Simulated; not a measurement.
The cost of calculations on CH8N2OSi2

CH8N2OSi2 (SMILES N[SiH2]N[SiH2]C=O) has 14 atoms, and is taken here as neutral and with spin multiplicity 1. A run at the CCSD(T)/def2-SVP level (132 basis functions) finished in 31 s, on 2 threads of an Arm Neoverse V2.

Neighbour distances include: Si–N 1.73 to 1.75 Å, Si–C 1.94 Å, C–O 1.21 Å, Si–H 1.49 to 1.50 Å. Single points, run with an electronic-structure code. Each one ran with 2 threads of an Arm Neoverse V2.

Method   Basis                       Energy (hartree)  Correlation energy (hartree)  Wall time  Notes
MP2      def2-TZVPP (320 functions)  −805.39817        −1.05618                      14 s       14 frozen orbitals
CCSD(T)  def2-SVP (132 functions)    −804.78578        −0.92973                      31 s       14 frozen orbitals

No cost ratio is given, since the runs differ in settings.

Another geometry was used too. Neighbour distances include: Si–N 1.70 to 1.76 Å, Si–C 1.91 Å, C–O 1.21 Å, Si–H 1.46 to 1.47 Å. Single point, run with an electronic-structure code. Settings: def2-SVP (132 functions); no search from other starts. r²SCAN-D4 took 3.3 s on 2 threads of an Arm Neoverse V2. Result: energy −806.14442 hartree, HOMO–LUMO gap 3.37 eV.

The CCSD(T)/def2-SVP run was launched with:
    dft run input.yaml --threads 2 --pin off --max-ram 5220MiB --events-out events.jsonl --progress --plain --runs-dir runs

Each time is the wall time of a single run on a shared host, where other jobs can slow it. The times of the program are those of a development build of December 2026. Unless noted, its times include a search for a lower state from other starts. Results belong to these settings; their convergence is not shown here.
